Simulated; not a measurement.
# The cost of calculations on C2CuF3O

C2CuF3O has 7 atoms, and is taken here as neutral and with spin multiplicity 1. A run at the CCSD(T)/def2-SVP level (115 basis functions) finished in 30 s, on 4 threads of an AMD EPYC 7B13 (Zen 3), building on an earlier run. Every run below took under a minute.

Neighbour distances: Cu–C 1.84 to 1.97 Å, C–F 1.36 Å, C–O 1.13 Å. Single points, run with an electronic-structure code. Settings: no search from other starts. Hardware for each run: 4 threads of an AMD EPYC 7B13 (Zen 3).

| Method | Basis | Energy (hartree) | Correlation energy (hartree) | HOMO–LUMO gap (eV) | Wall time | Notes |
| --- | --- | --- | --- | --- | --- | --- |
| PBE-D4 | def2-TZVP (231 functions) | −2091.02971 | – | 2.35 | 2.9 s | started from an earlier run |
| r²SCAN-D4 | def2-TZVP (231 functions) | −2091.49818 | – | 2.66 | 6.5 s | started from an earlier run |
| HF | STO-3G (48 functions) | −2063.00611 | – | 6.70 | 4.4 s |  |
| B3LYP-D4 | def2-TZVP (231 functions) | −2091.75667 | – | 4.06 | 6.5 s | started from an earlier run |
| PBE0-D4 | def2-TZVP (231 functions) | −2091.00363 | – | 4.47 | 7.0 s | started from an earlier run |
| r²SCAN0-D4 | def2-TZVP (231 functions) | −2091.36612 | – | 4.69 | 9.0 s | started from an earlier run |
| MP2 | def2-TZVP (231 functions) | −2089.77012 | −1.73267 | – | 8.0 s | 15 frozen orbitals; started from an earlier run |
| RPA@PBE | def2-TZVP (231 functions) | −2090.36110 | −2.45729 | – | 9.5 s | 15 frozen orbitals; started from an earlier run |
| CCSD(T) | def2-SVP (115 functions) | −2088.56917 | −1.32306 | – | 30 s | 15 frozen orbitals; started from an earlier run |

No ratio to PBE-D4/def2-TZVP is drawn for the higher levels, because of different settings or a start from an earlier run.

The CCSD(T)/def2-SVP run was launched with `dft run in.yaml --threads 4 --pin off --events-out ev --progress --plain --max-ram 4787MiB`.

Times are wall-clock times, each measured once on a host shared with other jobs, which makes it rough. The times of the program are those of a development build of December 2026. The results hold for the settings shown, and need not be converged.
